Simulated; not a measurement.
The cost of calculations on C4H7BrO2

C4H7BrO2 (SMILES COC1OC1CBr) has 14 atoms, and is taken here as neutral and with spin multiplicity 1. A run at the r²SCAN-D4/def2-SVP level (151 basis functions) finished in 2.4 s, on 4 threads of an Arm Neoverse V1. Every run below took under ten seconds.

Neighbour distances: C–Br 1.94 Å, C–O 1.37 to 1.42 Å, C–C 1.47 to 1.50 Å, C–H 1.09 Å. Single points, run with an electronic-structure code. Each one ran with 4 threads of an Arm Neoverse V1.

Method     Basis                     Energy (hartree)  Wall time  Notes
r²SCAN-D4  def2-SVP (151 functions)  −2880.47061       2.4 s      no search from other starts
HF         STO-3G (55 functions)     −2846.01729       0.26 s

No cost ratio is given, since the runs differ in settings.

The r²SCAN-D4/def2-SVP run was launched with:
    dft run input.yaml --threads 4 --pin off --max-ram 7830MiB --events-out events.jsonl --progress --plain --runs-dir runs

Times are wall-clock times, each measured once on a shared host, where other jobs can slow it. The program was a development build of December 2026, and later builds may differ in speed. Unless noted, its times include a search for a lower state from other starts. Results belong to these settings; their convergence is not shown here.
